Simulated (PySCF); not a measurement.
# C2H7BS: results and run times by method

C2H7BS (SMILES BCSC) has 11 atoms, and is taken here as neutral and with spin multiplicity 1. A TDDFT calculation at the PBE0/def2-SVPD level (143 basis functions) needed 16 s in PySCF, on 1 thread of an Arm Neoverse N1. Every run below took under a minute.

Neighbour distances: C–S 1.81 to 1.84 Å, B–C 1.56 Å, C–H 1.08 to 1.09 Å, B–H 1.17 Å. TDDFT calculations with polarisability, computed with PySCF 2.14.0 (with in-house routines). Settings: density fitting. Each run used 1 thread of an Arm Neoverse N1.
- KT2 (6-31G, 54 functions; 6 singlets): 6.5 s; lowest singlet excitation 2.47 eV, HOMO–LUMO gap 2.43 eV
- LC-ωPBE (def2-SVPD, 143 functions; 1 singlet and 2 triplets; Tamm–Dancoff): 18 s; lowest singlet excitation 4.71 eV, HOMO–LUMO gap 9.65 eV
- PBE0 (def2-SVPD, 143 functions; 6 singlets; also fields on a grid): 16 s; lowest singlet excitation 3.32 eV, HOMO–LUMO gap 4.54 eV

No ratio to KT2/6-31G is drawn for LC-ωPBE/def2-SVPD or PBE0/def2-SVPD, since the runs differ in settings.

Times are wall-clock times, each measured once on a shared host, where other jobs can slow it. Results belong to these settings; their convergence is not shown here.
